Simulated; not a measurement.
# Timings for SiPNH8: HF and BHLYP

SiPNH8 has 11 atoms, and is taken here as neutral and with spin multiplicity 1. A geometry optimisation at the BHLYP-D4/def2-SVP level (90 basis functions) took 12 s, on 2 threads of an Intel Xeon Platinum 8488C (Sapphire Rapids).

Neighbour distances at the start include: Si–P 2.21 Å, Si–N 1.72 Å, P–H 1.42 Å, Si–H 1.48 Å. No bond of normal length joins SiPNH6 and H2, which come within 2.50 Å. Geometry optimisation, run with an electronic-structure code. Settings: def2-SVP (90 functions). BHLYP-D4 took 12 s on 2 threads of an Intel Xeon Platinum 8488C (Sapphire Rapids). Result: energy −690.11993 hartree, dipole 2.17 D.

Neighbour distances at the start include: Si–P 2.22 Å, Si–N 1.74 Å, P–H 1.42 Å, Si–H 1.49 Å. No bond of normal length joins SiPNH6 and H2, which come within 2.22 Å. Geometry optimisation, computed with an electronic-structure code. Settings: cc-pVDZ (90 functions). HF took 47 s on 1 thread of an Arm Neoverse V2. Result: energy −688.76729 hartree, dipole 1.47 D.

The BHLYP-D4/def2-SVP run was launched with `dft run input.yaml --threads 2 --pin off --max-ram 3072MiB --backend cpu --events-out ev --progress --plain --runs-dir out`.

Each time is the wall time of a single run on a host shared with other jobs, which makes it rough. The times of the program are those of a development build of December 2026. Unless noted, its times include a search for a lower state from other starts. The results hold for the settings shown, and need not be converged.
